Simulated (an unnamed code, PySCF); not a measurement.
The cost of calculations on WSiNH5F6

WSiNH5F6 has 14 atoms, and is taken here as neutral and with spin multiplicity 1.

Neighbour distances include: W–F 1.86 to 1.88 Å, W–N 2.29 Å, Si–N 1.82 Å, Si–H 1.48 to 1.49 Å. Single points, computed with the unnamed code. Settings: def2-TZVPP; core potential.

Method     Energy (hartree)  Dipole (D)  Wall time  Hardware                                              Notes
LDA        −1008.55212       5.07        4.3 s      8 threads, Intel Xeon Platinum 8259CL (Cascade Lake)  also forces
PBE-D4     −1013.33272       4.92        5.6 s      8 threads, Intel Xeon Platinum 8259CL (Cascade Lake)  also forces
B97M-V     −1013.76449       4.89        15 s       8 threads, Intel Xeon Platinum 8259CL (Cascade Lake)  also forces
r²SCAN-D4  −1013.81463       5.04        7.8 s      8 threads, Intel Xeon Platinum 8259CL (Cascade Lake)  also forces
B3LYP-D4   −1014.11270       5.15        10 s       8 threads, Intel Xeon Platinum 8259CL (Cascade Lake)  also forces
PBE0-D4    −1013.27979       5.15        9.9 s      8 threads, Intel Xeon Platinum 8259CL (Cascade Lake)  also forces
ωB97M-V    −1013.75932       5.08        20 s       8 threads, Intel Xeon Platinum 8259CL (Cascade Lake)  also forces
B2PLYP     −1013.43914       –           12 s       8 threads, Intel Xeon Platinum 8259CL (Cascade Lake)
MP2        −1012.23056       –           12 s       8 threads, Intel Xeon Platinum 8259CL (Cascade Lake)
CCSD(T)    −1012.30185       –           40 s       1 × NVIDIA H100 + 2 threads, AMD EPYC 7R13 (Zen 3)

With matching settings and hardware, r²SCAN-D4 took about 1.4 times as long as PBE-D4, and ωB97M-V about 3.6 times. No ratio to PBE-D4 is drawn for B2PLYP, MP2 or CCSD(T), since the runs differ in hardware or settings.

Neighbour distances include: W–F 1.86 to 1.88 Å, W–N 2.29 Å, Si–N 1.82 Å, Si–H 1.48 to 1.49 Å. Single points, run with PySCF 2.14.0. Settings: def2-TZVPP (385 functions); density fitting; core potential. Each one ran with 4 threads of an AMD EPYC 9R45 (Zen 5).

Method     Energy (hartree)  HOMO–LUMO gap (eV)  Dipole (D)  Notes
PBE-D4     −1013.33293       4.41                4.95
r²SCAN-D4  −1013.81474       4.76                5.06
ωB97M-V    −1013.75957       10.96               5.11
PBE-QIDH   −1013.00572       –                   –           12 frozen orbitals

The PBE-QIDH run was launched with:
    python input.py

Each time is the wall time of a single run on a shared host, where other jobs can slow it. Other jobs may have used the GPU too. The unnamed code was a development build of December 2026, and later builds may differ in speed. Unless noted, its times include a search for a lower state from other starts. The results hold for the settings shown, and need not be converged.
